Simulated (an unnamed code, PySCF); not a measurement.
What CCSD(T) cost for C3H9AlF2O

C3H9AlF2O (SMILES C[O+]([AlH3-])CC(F)F) has 16 atoms, and is taken here as neutral and with spin multiplicity 1. A run at the CCSD(T)/def2-SVP level (147 basis functions) finished in 38 s in the unnamed code, on 4 threads of an Arm Neoverse V1.

Neighbour distances include: Al–O 1.89 Å, C–F 1.35 to 1.36 Å, C–O 1.40 to 1.42 Å, C–C 1.53 Å. NMR calculations, computed with PySCF 2.14.0 (with in-house routines). Settings: density fitting. Hardware for each run: 1 thread of an Arm Neoverse V2.

Method  Basis                          Mean C shielding (ppm)  Mean H shielding (ppm)  HOMO–LUMO gap (eV)  Notes
BLYP    6-311+G(2d,p) (251 functions)  91.6                    27.50                   5.50
PBE0    pcSseg-1 (171 functions)       99.8                    27.27                   7.79                also field gradients

Another geometry was used too. Neighbour distances include: Al–O 2.01 Å, C–F 1.36 Å, C–O 1.43 to 1.44 Å, C–C 1.52 Å. Single points, run with the unnamed code. Hardware for each run: 4 threads of an Arm Neoverse V1.

Method   Basis                       Energy (hartree)  Correlation energy (hartree)  Wall time  Notes
MP2      def2-TZVPP (354 functions)  −636.00170        −1.34501                      9.6 s      11 frozen orbitals
CCSD(T)  def2-SVP (147 functions)    −635.24683        −1.14349                      38 s       11 frozen orbitals

No ratio is drawn from the two times, since the runs differ in settings.

Another geometry was used too. Neighbour distances include: Al–O 1.91 Å, C–F 1.34 to 1.35 Å, C–O 1.40 to 1.41 Å, C–C 1.53 Å. Single point, computed with the unnamed code. Settings: def2-SVP (147 functions); no search from other starts. r²SCAN-D4 took 2.1 s on 4 threads of an Arm Neoverse V1. Result: energy −636.43778 hartree.

The CCSD(T)/def2-SVP run was launched with:
    dft run input.yaml --threads 4 --pin off --max-ram 7830MiB --events-out events.jsonl --progress --plain --runs-dir runs

Each time is the wall time of a single run on a host shared with other jobs, which makes it rough. The times of the unnamed code are those of a development build of December 2026. Unless noted, its times include a search for a lower state from other starts. Results belong to these settings; their convergence is not shown here.
